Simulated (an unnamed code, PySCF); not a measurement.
# What r²SCAN cost for C5H6Cl2O2

C5H6Cl2O2 (SMILES C=COC(=O)CC(Cl)Cl) has 15 atoms, and is taken here as neutral and with spin multiplicity 1.

Neighbour distances: C–Cl 1.78 Å, C–O 1.20 to 1.38 Å, C–C 1.32 to 1.53 Å, C–H 1.07 to 1.09 Å. Single points, computed with the unnamed code. Each one ran with 4 threads of an Arm Neoverse V1.
- r²SCAN-D4 (def2-SVP, 164 functions; no search from other starts): 3.0 s; energy −1264.18267 hartree
- HF (STO-3G, 59 functions): 0.30 s; energy −1247.30894 hartree

No ratio is drawn from the two times, since the runs differ in settings.

Another geometry was used too. Neighbour distances: C–Cl 1.78 Å, C–O 1.20 to 1.37 Å, C–C 1.33 to 1.51 Å, C–H 1.09 to 1.10 Å. TDDFT calculation with polarisability, computed with PySCF 2.14.0 (with in-house routines). Settings: def2-SVPD (248 functions); density fitting; continuum solvent, chloroform; ωB97X-D (6 singlets). Result: lowest singlet excitation 5.92 eV, HOMO–LUMO gap 10.32 eV.

The r²SCAN-D4/def2-SVP run was launched with `dft run input.yaml --threads 4 --pin off --max-ram 7830MiB --events-out events.jsonl --progress --plain --runs-dir runs`.

Times are wall-clock times, each measured once on a shared host, where other jobs can slow it. The times of the unnamed code are those of a development build of December 2026. Unless noted, its times include a search for a lower state from other starts. The results hold for the settings shown, and need not be converged.
